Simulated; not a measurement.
# The cost of calculations on In4BiF

The system is a crystal of composition In4BiF. A run at the r²SCAN level (6 atoms, 12×12×2 k mesh) took 32 s, on 1 thread of an Intel Xeon Platinum 8259CL (Cascade Lake). Every run below took under five minutes.

Cell: 6 atoms, space group P-3m1, edges of 3.434, 3.434 and 15.372 Å, angles of 90°, 90° and 120°, 26.17 Å³ per atom. Single points with forces and stress, computed with an electronic-structure code. Settings: a 12×12×2 k mesh; no spin polarisation. Each run used 1 thread of an Intel Xeon Platinum 8259CL (Cascade Lake).
- PBE (plane waves to 420 eV with PAW; also bands on a path, DOS, Bader charges, populations and fields on a grid): 99 s; no gap, pressure 0.0 GPa, largest force 0.009 eV/Å
- r²SCAN (plane waves to 500 eV with PAW): 32 s; no gap, pressure −1.6 GPa, largest force 0.107 eV/Å

No cost ratio is given, since the runs differ in settings.

The r²SCAN run was launched with `dft run input.yaml --threads 1 --pin off --max-ram 2560MiB --backend cpu --events-out ev --progress --plain --runs-dir out`.

Each time is the wall time of a single run on a host shared with other jobs, which makes it rough. The times of the program are those of a development build of December 2026. Results belong to these settings; their convergence is not shown here.
